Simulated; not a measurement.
# Mg5H4O7: results and run times by method

Mg5H4O7 has 16 atoms, and is taken here with a charge of −1 and with spin multiplicity 2. A run at the PBE0-D4/def2-TZVP level (401 basis functions) finished in 6.0 s, on one NVIDIA H100 GPU and 2 threads of an AMD EPYC 7R13 (Zen 3). Every run below took under a minute.

Neighbour distances: Mg–Mg 2.63 to 2.87 Å, Mg–O 1.90 to 2.18 Å, Mg–H 2.15 Å, O–H 0.97 to 1.03 Å. Single points, run with an electronic-structure code. Settings: def2-TZVP (401 functions); unrestricted; no search from other starts; density fitting. Hardware for each run: one NVIDIA H100 GPU and 2 threads of an AMD EPYC 7R13 (Zen 3).
- PBE-D4 (started from an earlier run): 11 s; energy −1529.06846 hartree
- CAM-B3LYP-D4 (started from an earlier run): 14 s; energy −1530.07737 hartree
- PBE0-D4: 6.0 s; energy −1529.12697 hartree

No ratio to PBE-D4 is drawn for CAM-B3LYP-D4 or PBE0-D4, because of different settings or a start from an earlier run. The highest filled level lies above zero in at least one run, where the extra charge is then held only by the finite basis.

The PBE0-D4 run was launched with `dft run in.yaml --threads 2 --pin off --events-out ev --progress --plain --max-ram 32768MiB --backend cuda --devices 0, --max-vram 18GiB`.

Times are wall-clock times, each measured once on a host shared with other jobs, which makes it rough. Other jobs may have used the GPU too. The program was a development build of December 2026, and later builds may differ in speed. Results belong to these settings; their convergence is not shown here.
